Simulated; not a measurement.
# How long does CCSD(T) take for C6H6O3?

C6H6O3 (SMILES C#CC(=CO)C(=O)OC) has 15 atoms, and is taken here as neutral and with spin multiplicity 1. A run at the CCSD(T)/def2-SVP level (156 basis functions) finished in 3.3 min, on 2 threads of an Intel Xeon at 2.5 GHz (Skylake/Cascade Lake). Every run below took under five minutes.

Neighbour distances: C–O 1.22 to 1.43 Å, C–C 1.23 to 1.49 Å, O–H 0.97 Å, C–H 1.08 to 1.11 Å. Single points, computed with an electronic-structure code. Each run used 2 threads of an Intel Xeon at 2.5 GHz (Skylake/Cascade Lake).
- MP2 (def2-TZVPP, 363 functions; 9 frozen orbitals): 52 s; energy −457.02876 hartree, correlation energy −1.63949 hartree
- CCSD(T) (def2-SVP, 156 functions; 9 frozen orbitals): 3.3 min; energy −456.27909 hartree, correlation energy −1.41982 hartree

No ratio is drawn from the two times, since the runs differ in settings.

Another geometry was used too. Neighbour distances: C–O 1.22 to 1.42 Å, C–C 1.20 to 1.47 Å, O–H 0.99 Å, C–H 1.05 to 1.09 Å. Single point, run with an electronic-structure code. Settings: def2-SVP (156 functions); no search from other starts. r²SCAN-D4 took 6.3 s on 2 threads of an Intel Xeon at 2.5 GHz (Skylake/Cascade Lake). Result: energy −457.26828 hartree, HOMO–LUMO gap 3.75 eV.

The CCSD(T)/def2-SVP run was launched with `dft run input.yaml --threads 2 --pin off --max-ram 5220MiB --events-out events.jsonl --progress --plain --runs-dir runs`.

Times are wall-clock times, each measured once on a host shared with other jobs, which makes it rough. The times of the program are those of a development build of December 2026. Unless noted, its times include a search for a lower state from other starts. Results belong to these settings; their convergence is not shown here.
